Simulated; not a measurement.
# B12Si: results and run times by method

B12Si has 13 atoms, and is taken here with a charge of +1 and with spin multiplicity 2. A run at the PBE0-D4/def2-TZVP level (409 basis functions) needed 96 s, on 4 threads of an Arm Neoverse V1. Every run below took under five minutes.

Neighbour distances: B–Si 2.00 to 2.07 Å, B–B 1.55 to 2.03 Å. Single points, computed with an electronic-structure code. Settings: def2-TZVP (409 functions); unrestricted; no search from other starts. Each run used 4 threads of an Arm Neoverse V1.

| Method | Energy (hartree) | Wall time | Notes |
| --- | --- | --- | --- |
| PBE-D4 | −586.68353 | 20 s | started from an earlier run |
| PBE0-D4 | −586.73768 | 96 s |  |

No cost ratio is given, since the runs differ in settings.

The PBE0-D4 run was launched with `dft run in.yaml --threads 4 --pin off --events-out ev --progress --plain --max-ram 6963MiB`.

Each time is the wall time of a single run on a host shared with other jobs, which makes it rough. The program was a development build of December 2026, and later builds may differ in speed. The results hold for the settings shown, and need not be converged.
